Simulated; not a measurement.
What PBE and PBE-QIDH cost for C20H19BO2

C20H19BO2 has 42 atoms, and is taken here with a charge of −1 and with spin multiplicity 2. A run at the PBE-QIDH/def2-TZVP level (827 basis functions) finished in 14 s, on one NVIDIA H100 GPU and 2 threads of an AMD EPYC 7R13 (Zen 3), building on an earlier run. Every run below took under a minute.

Neighbour distances include: B–O 1.38 Å, C–C 1.37 to 1.54 Å, B–C 1.58 Å, O–H 0.97 Å. Single points, run with an electronic-structure code. Each run used one NVIDIA H100 GPU and 2 threads of an AMD EPYC 7R13 (Zen 3).

Method    Basis                      Energy (hartree)  Wall time  Notes
PBE-D4    def2-TZVP (827 functions)  −948.24745        7.0 s      unrestricted; no search from other starts; density fitting; started from an earlier run
B97M-V    6-31G* (360 functions)     −949.04604        11 s       restricted open-shell
PBE0-D4   def2-TZVP (827 functions)  −948.32141        13 s       unrestricted; no search from other starts; density fitting
PBE-QIDH  def2-TZVP (827 functions)  −948.10063        14 s       23 frozen orbitals; unrestricted; no search from other starts; density fitting; started from an earlier run

No ratio to PBE-D4/def2-TZVP is drawn for B97M-V/6-31G*, PBE0-D4/def2-TZVP or PBE-QIDH/def2-TZVP, because of different settings or a start from an earlier run. The highest filled level lies above zero in at least one run, where the extra charge is then held only by the finite basis.

The PBE-QIDH/def2-TZVP run was launched with:
    dft run in.yaml --threads 2 --pin off --events-out ev --progress --plain --max-ram 20480MiB --backend cuda --devices 0, --max-vram 18GiB

Times are wall-clock times, each measured once on a host shared with other jobs, which makes it rough. Other jobs may have used the GPU too. The times of the program are those of a development build of December 2026. Unless noted, its times include a search for a lower state from other starts. The results hold for the settings shown, and need not be converged.
